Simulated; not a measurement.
# The cost of calculations on CHNSn

CHNSn has 4 atoms, and is taken here as neutral and with spin multiplicity 1. A run at the RPA@PBE/def2-TZVPP level (126 basis functions) needed 3.0 s, on 1 thread of an Intel Xeon 6975P-C (Granite Rapids).

Neighbour distances: Sn–C 2.19 Å, C–N 1.17 Å, Sn–H 1.78 Å. Single points, computed with an electronic-structure code. Settings: def2-TZVPP (126 functions); core potential. Each one ran with 1 thread of an Intel Xeon 6975P-C (Granite Rapids).

| Method | Energy (hartree) | Correlation energy (hartree) | Wall time | Notes |
| --- | --- | --- | --- | --- |
| BLYP | −307.69469 | – | 1.1 s |  |
| PBE | −307.64358 | – | 1.1 s |  |
| r²SCAN | −307.77975 | – | 1.9 s |  |
| HF | −306.26079 | – | 0.76 s |  |
| B3LYP | −307.83486 | – | 1.4 s |  |
| PBE0-D4 | −307.64893 | – | 1.3 s |  |
| ωB97M-V | −307.68345 | – | 4.8 s |  |
| B2PLYP | −307.48192 | – | 2.9 s | 6 frozen orbitals |
| MP2 | −306.90132 | −0.64052 | 2.3 s | 6 frozen orbitals |
| RPA@PBE | −307.17007 | −0.94751 | 3.0 s | 6 frozen orbitals |

With matching settings and hardware, ωB97M-V took about 4.2 times as long as PBE, B2PLYP about 2.5 times and RPA@PBE about 2.6 times. No ratio to PBE is drawn for MP2, because of searches for a lower state.

The RPA@PBE run was launched with `dft run in.yaml --threads 1 --pin off --max-ram 3480MiB --events-out events.jsonl --progress --plain --runs-dir runs`.

Times are wall-clock times, each measured once on a host shared with other jobs, which makes it rough. The program was a development build of December 2026, and later builds may differ in speed. Unless noted, its times include a search for a lower state from other starts. Results belong to these settings; their convergence is not shown here.
